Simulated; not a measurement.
# Timings for CH8FNSi: PBE, CCSD(T) and more

CH8FNSi has 12 atoms, and is taken here as neutral and with spin multiplicity 1. A run at the CCSD(T)/def2-TZVPP level (247 basis functions) took 2.1 min, on 4 threads of an Arm Neoverse V1. Every run below took under five minutes.

Neighbour distances include: Si–N 1.87 Å, Si–C 1.86 Å, Si–H 1.48 to 1.51 Å, N–H 1.01 to 1.15 Å. No bond of normal length joins CH8NSi and F, which come within 1.29 Å. The geometry comes from a search for a transition state. Single points, computed with an electronic-structure code. Each run used 4 threads of an Arm Neoverse V1.

| Method | Basis | Energy (hartree) | Correlation energy (hartree) | HOMO–LUMO gap (eV) | Wall time | Notes |
| --- | --- | --- | --- | --- | --- | --- |
| LDA | def2-TZVPP (247 functions) | −484.46571 | – | – | 1.1 s |  |
| PBE-D4 | def2-TZVPP (247 functions) | −486.75842 | – | – | 1.9 s |  |
| B97M-V | def2-TZVPP (247 functions) | −487.00528 | – | – | 8.0 s |  |
| r²SCAN-D4 | def2-TZVPP (247 functions) | −487.00504 | – | – | 3.8 s |  |
| HF | STO-3G (32 functions) | −479.34794 | – | – | 0.10 s |  |
| B3LYP-D4 | def2-TZVPP (247 functions) | −487.17107 | – | – | 2.2 s |  |
| PBE0-D4 | def2-TZVPP (247 functions) | −486.79831 | – | 8.09 | 2.5 s |  |
| ωB97M-V | def2-TZVPP (247 functions) | −487.02065 | – | – | 7.5 s |  |
| B2PLYP | def2-TZVPP (247 functions) | −486.86602 | – | – | 4.8 s | 8 frozen orbitals |
| MP2 | def2-QZVPP (481 functions) | −486.34857 | −0.88212 | – | 21 s | 8 frozen orbitals |
| RPA@PBE | def2-TZVPP (247 functions) | −486.74128 | −1.34756 | – | 4.9 s | 8 frozen orbitals |
| CCSD(T) | def2-TZVPP (247 functions) | −486.33449 | −0.88655 | – | 2.1 min | 8 frozen orbitals |

On like hardware and at like settings, B2PLYP/def2-TZVPP took about 2.6 times as long as PBE-D4/def2-TZVPP, RPA@PBE/def2-TZVPP about 2.6 times and CCSD(T)/def2-TZVPP about 69 times. No ratio to PBE-D4/def2-TZVPP is drawn for MP2/def2-QZVPP, since the runs differ in settings.

The CCSD(T)/def2-TZVPP run was launched with `dft run in.yaml --threads 4 --pin off --events-out ev --progress --plain --max-ram 9574MiB`.

Each time is the wall time of a single run on a host shared with other jobs, which makes it rough. The program was a development build of December 2026, and later builds may differ in speed. Unless noted, its times include a search for a lower state from other starts. The results hold for the settings shown, and need not be converged.
